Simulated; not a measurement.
# Mo31 at 2 levels of theory: results, times and hardware

The system is a supercell of composition Mo31. A run at the r²SCAN level (31 atoms, 2×2×2 k mesh) took 3.9 s, on one NVIDIA H100 GPU and 2 threads of an AMD EPYC 7R13 (Zen 3). Every run below took under five minutes.

Cell: 31 atoms, edges of 8.942 Å, angles of 60°, 16.31 Å³ per atom. Single points with forces, run with an electronic-structure code. Settings: no spin polarisation. Each run used one NVIDIA H100 GPU and 2 threads of an AMD EPYC 7R13 (Zen 3).
- PBE (plane waves to 420 eV with PAW (an earlier set); 4×4×4 mesh): 7.5 s; no gap, largest force 0.287 eV/Å
- r²SCAN (plane waves to 500 eV with PAW (an earlier set); 2×2×2 mesh): 3.9 s; no gap, largest force 0.052 eV/Å

No ratio is drawn from the two times, since the runs differ in settings.

Another structure of this composition, at the start: 31 atoms, edges of 8.911 Å, angles of 60°, 16.14 Å³ per atom. Relaxation of the atoms, computed with an electronic-structure code. Further output: fields on a grid. Settings: plane waves to 500 eV with PAW; a 4×4×4 k mesh; no spin polarisation. r²SCAN took 2.1 min on 8 threads of an AMD EPYC 7R43 (Zen 3). Result: no gap.

The r²SCAN (relaxation) run was launched with `dft run input.yaml --threads 8 --pin off --max-ram 20480MiB --backend cpu --events-out ev --progress --plain --runs-dir out`.

Times are wall-clock times, each measured once on a shared host, where other jobs can slow it. Other jobs may have used the GPU too. The times of the program are those of a development build of December 2026. Results belong to these settings; their convergence is not shown here.
